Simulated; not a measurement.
Timings for Si52O: PBE, HSE06 and more

The system is a supercell of composition Si52O with a charge of +2 per cell. A run at the HSE06 level (53 atoms, 1×1×1 shifted k mesh) needed 36 s, on 8 threads of an Intel Xeon 6975P-C (Granite Rapids), building on an earlier run. Every run below took under a minute.

Cell: 53 atoms, edges of 11.603 Å, angles of 60°, 20.84 Å³ per atom. Single points with forces, computed with an electronic-structure code. Settings: no spin polarisation. Each run used 8 threads of an Intel Xeon 6975P-C (Granite Rapids).

Method  Basis                         k mesh         Gap (eV)  Largest force (eV/Å)  Wall time  Notes
PBE     PAW (an earlier set), 420 eV  2×2×2 shifted  0.24      0.010                 6.2 s      started from an earlier run; also populations and analysis of states
r²SCAN  PAW (an earlier set), 500 eV  2×2×2 shifted  0.33      0.099                 21 s
HSE06   PAW (an earlier set), 420 eV  1×1×1 shifted  0.83      0.275                 36 s       started from an earlier run; also populations and analysis of states

No ratio to PBE is drawn for r²SCAN or HSE06, since the runs differ in settings. At one k point in this cell, the results of HSE06 may be off.

The HSE06 run was launched with:
    dft run input.yaml --threads 8 --pin off --max-ram 18841MiB --backend cpu --events-out ev --progress --plain --runs-dir out

Times are wall-clock times, each measured once on a shared host, where other jobs can slow it. The times of the program are those of a development build of December 2026. Gaps lie between the cell's highest filled and lowest empty level on the k mesh. The results hold for the settings shown, and need not be converged.
